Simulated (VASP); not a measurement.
# Timings for Co4Si6As: PBE, r²SCAN and more

The system is a supercell of composition Co4Si6As. A run at the r²SCAN level (11 atoms, 3×3×3 k mesh) took 6.8 min in VASP, with 1 MPI rank on an AMD EPYC (Zen 5). Every run below took under ten minutes.

Cell: 11 atoms, edges of 5.360 Å, angles of 90°, 14.00 Å³ per atom. Single points with forces and stress, run with VASP 6.6.1. Settings: a 3×3×3 k mesh; no spin polarisation. Hardware for each run: 1 MPI rank on an AMD EPYC (Zen 5).
- LDA (plane waves to 520 eV with PAW (As, Co, Si)): 79 s; no gap, pressure −8.1 GPa, largest force 0.246 eV/Å
- PBE (plane waves to 520 eV with PAW (As, Co, Si)): 1.8 min; no gap, pressure 0.1 GPa, largest force 0.026 eV/Å
- r²SCAN (plane waves to 580 eV with PAW (As, Co, Si); also fields on a grid): 6.8 min; no gap, pressure −4.2 GPa, largest force 0.076 eV/Å

No ratio to PBE is drawn for r²SCAN, since the runs differ in settings. The time of r²SCAN includes a first step with PBE, which took 1.7 min.

Each step of the r²SCAN run was launched with `mpirun -np 1 vasp_std > vasp.out`.

Each time is the wall time of a single run on a host shared with other jobs, which makes it rough. The results hold for the settings shown, and need not be converged.
